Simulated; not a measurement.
# Timings for C4H13AlSi: revPBE and B3LYP

C4H13AlSi (SMILES C[CH2][Al]([CH3])[SiH2]C) has 19 atoms, and is taken here as neutral and with spin multiplicity 1. A geometry optimisation at the B3LYP/6-31G level (88 basis functions) took 6.3 min, on 1 thread of an Arm Neoverse N1. Every run below took under ten minutes.

Neighbour distances at the start include: Al–Si 2.33 Å, Si–C 1.88 Å, Al–C 2.00 to 2.03 Å, C–C 1.47 Å. Geometry optimisation, computed with an electronic-structure code. Settings: 6-31G (88 functions). B3LYP took 6.3 min on 1 thread of an Arm Neoverse N1. Result: energy −692.12344 hartree, dipole 1.19 D.

Neighbour distances at the start include: Al–Si 2.33 Å, Si–C 1.88 Å, Al–C 2.00 to 2.03 Å, C–C 1.47 Å. Geometry optimisation, computed with an electronic-structure code. Settings: STO-3G (51 functions). revPBE took 66 s on 1 thread of an Arm Neoverse V2. Result: energy −683.91134 hartree, dipole 0.71 D.

The B3LYP/6-31G run was launched with `dft run input.yaml --threads 1 --pin off --max-ram 2048MiB --backend cpu --events-out ev --progress --plain --runs-dir out`.

Times are wall-clock times, each measured once on a shared host, where other jobs can slow it. The program was a development build of December 2026, and later builds may differ in speed. Unless noted, its times include a search for a lower state from other starts. The results hold for the settings shown, and need not be converged.
